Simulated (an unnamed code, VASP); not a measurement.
# TiO3 at 2 levels of theory: results, times and hardware

The system is a crystal of composition TiO3. A relaxation of cell and atoms at the r²SCAN level (4 atoms, 14×14×14 k mesh) needed 7.1 min in VASP, with 1 MPI rank on an Intel Xeon 6975P-C (Granite Rapids).

Starting cell: 4 atoms, space group Pm-3m, edges of 3.182 Å, angles of 90°, 8.05 Å³ per atom. Relaxation of cell and atoms, run with VASP 6.6.1. Settings: plane waves to 600 eV with PAW (O, Ti_sv); a 14×14×14 k mesh; no spin polarisation. r²SCAN took 7.1 min with 1 MPI rank on an Intel Xeon 6975P-C (Granite Rapids). Result: relaxed volume 8.09 Å³/atom, no gap.

The time of r²SCAN includes a first step with PBE, which took 36 s.

Starting cell: 4 atoms, space group Pm-3m, edges of 3.858 Å, angles of 90°, 14.35 Å³ per atom. Relaxation of cell and atoms, computed with the unnamed code. Further output: populations and fields on a grid. Settings: plane waves to 420 eV with PAW; a 12×12×12 k mesh; spin-polarised; PBE-D3(BJ). Result: relaxed volume 14.36 Å³/atom, no gap, net moment 2.00 μB.

Each step of the r²SCAN run was launched with `mpirun -np 1 vasp_std > vasp.out`.

Times are wall-clock times, each measured once on a host shared with other jobs, which makes it rough. Results belong to these settings; their convergence is not shown here.
